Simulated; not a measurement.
# The cost of calculations on Li6NBr3

The system is a crystal of composition Li6NBr3. A run at the r²SCAN level (20 atoms, 6×5×3 k mesh) needed 3.7 min, on 1 thread of an Arm Neoverse N1. Every run below took under five minutes.

Cell: 20 atoms, space group P2_1/c, edges of 6.189, 6.314 and 10.845 Å, angles of 90°, 124.4° and 90°, 17.48 Å³ per atom. Single points with forces, stress, populations and field gradients, computed with an electronic-structure code. Settings: a 6×5×3 k mesh; no spin polarisation. Each run used 1 thread of an Arm Neoverse N1.

| Method | Basis | Gap (eV) | Pressure (GPa) | Largest force (eV/Å) | Wall time |
| --- | --- | --- | --- | --- | --- |
| PBE | PAW, 420 eV | 2.37 | 0.8 | 0.044 | 1.7 min |
| r²SCAN | PAW, 500 eV | 2.92 | 0.3 | 0.057 | 3.7 min |

No cost ratio is given, since the runs differ in settings.

The r²SCAN run was launched with `dft run input.yaml --threads 1 --pin off --max-ram 2560MiB --backend cpu --events-out ev --progress --plain --runs-dir out`.

Times are wall-clock times, each measured once on a shared host, where other jobs can slow it. The times of the program are those of a development build of December 2026. Gaps are read on the k mesh, which can miss the band edges. The results hold for the settings shown, and need not be converged.
